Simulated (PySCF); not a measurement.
# C2H10NSi2 at 2 levels of theory: results, times and hardware

C2H10NSi2 (SMILES CC[N+](=[SiH2])[SiH3]) has 15 atoms, and is taken here with a charge of +1 and with spin multiplicity 1. A run at the B3LYP-D3(BJ)/def2-TZVP level (227 basis functions) needed 43 s in PySCF, on 1 thread of an Intel Xeon at 2.5 GHz. Every run below took under five minutes.

Neighbour distances include: Si–N 1.67 to 1.84 Å, C–N 1.48 Å, C–C 1.52 Å, Si–H 1.45 to 1.46 Å. Single points, run with PySCF 2.14.0 (with in-house routines). Settings: def2-TZVP (227 functions); density fitting. Each one ran with 1 thread of an Intel Xeon at 2.5 GHz.

| Method | Energy (hartree) | HOMO–LUMO gap (eV) | Wall time |
| --- | --- | --- | --- |
| B3LYP-D3(BJ) | −715.85588 | 5.10 | 43 s |
| TPSSh | −715.83497 | 4.51 | 87 s |

No ratio is drawn from the two times, since the runs differ in settings.

Each time is the wall time of a single run on a shared host, where other jobs can slow it. The results hold for the settings shown, and need not be converged.
